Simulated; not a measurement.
# The cost of calculations on C5H9GeN

C5H9GeN (SMILES Cc1cc[nH][c]1[GeH3]) has 16 atoms, and is taken here as neutral and with spin multiplicity 1. A run at the CCSD(T)/def2-SVP level (161 basis functions) needed 4.6 min, on 2 threads of an AMD EPYC (Zen 3). Every run below took under five minutes.

Neighbour distances include: Ge–C 1.94 Å, C–N 1.37 to 1.39 Å, C–C 1.39 to 1.50 Å, Ge–H 1.55 to 1.56 Å. Single points, computed with an electronic-structure code. Each run used 2 threads of an AMD EPYC (Zen 3).

| Method | Basis | Energy (hartree) | Correlation energy (hartree) | Wall time | Notes |
| --- | --- | --- | --- | --- | --- |
| MP2 | def2-TZVPP (360 functions) | −2325.74924 | −1.28749 | 51 s | 15 frozen orbitals |
| CCSD(T) | def2-SVP (161 functions) | −2325.09523 | −1.16675 | 4.6 min | 15 frozen orbitals |

No cost ratio is given, since the runs differ in settings.

Another geometry was used too. Neighbour distances include: Ge–C 1.93 Å, C–N 1.35 to 1.37 Å, C–C 1.37 to 1.49 Å, Ge–H 1.49 to 1.50 Å. Single point, run with an electronic-structure code. Settings: def2-SVP (161 functions); no search from other starts. r²SCAN-D4 took 9.6 s on 2 threads of an AMD EPYC (Zen 3). Result: energy −2327.09384 hartree, HOMO–LUMO gap 5.24 eV.

The CCSD(T)/def2-SVP run was launched with `dft run input.yaml --threads 2 --pin off --max-ram 5220MiB --events-out events.jsonl --progress --plain --runs-dir runs`.

Each time is the wall time of a single run on a host shared with other jobs, which makes it rough. The times of the program are those of a development build of December 2026. Unless noted, its times include a search for a lower state from other starts. The results hold for the settings shown, and need not be converged.
